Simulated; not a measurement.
# CHFSi at 2 levels of theory: results, times and hardware

CHFSi has 4 atoms, and is taken here with a charge of −1 and with spin multiplicity 2. A run at the r²SCAN-D4/def2-SVPD level (75 basis functions) finished in 7.5 s, on 1 thread of an AMD EPYC (Zen 3).

Neighbour distances: Si–C 1.73 Å, C–H 1.12 Å. No bond of normal length joins CHSi and F, which come within 2.12 Å. Single points, computed with an electronic-structure code. Settings: unrestricted. Each one ran with 1 thread of an AMD EPYC (Zen 3).

| Method | Basis | Energy (hartree) | Wall time | Notes |
| --- | --- | --- | --- | --- |
| r²SCAN-D4 | def2-SVPD (75 functions) | −427.67683 | 7.5 s | no search from other starts |
| HF | STO-3G (20 functions) | −421.20631 | 1.5 s |  |

No ratio is drawn from the two times, since the runs differ in settings. ⟨S²⟩ of the unrestricted determinant reaches 1.86, against 0.75 for a pure spin state.

The r²SCAN-D4/def2-SVPD run was launched with `dft run input.yaml --threads 1 --pin off --max-ram 2610MiB --events-out events.jsonl --progress --plain --runs-dir runs`.

Each time is the wall time of a single run on a shared host, where other jobs can slow it. The times of the program are those of a development build of December 2026. Unless noted, its times include a search for a lower state from other starts. The results hold for the settings shown, and need not be converged.
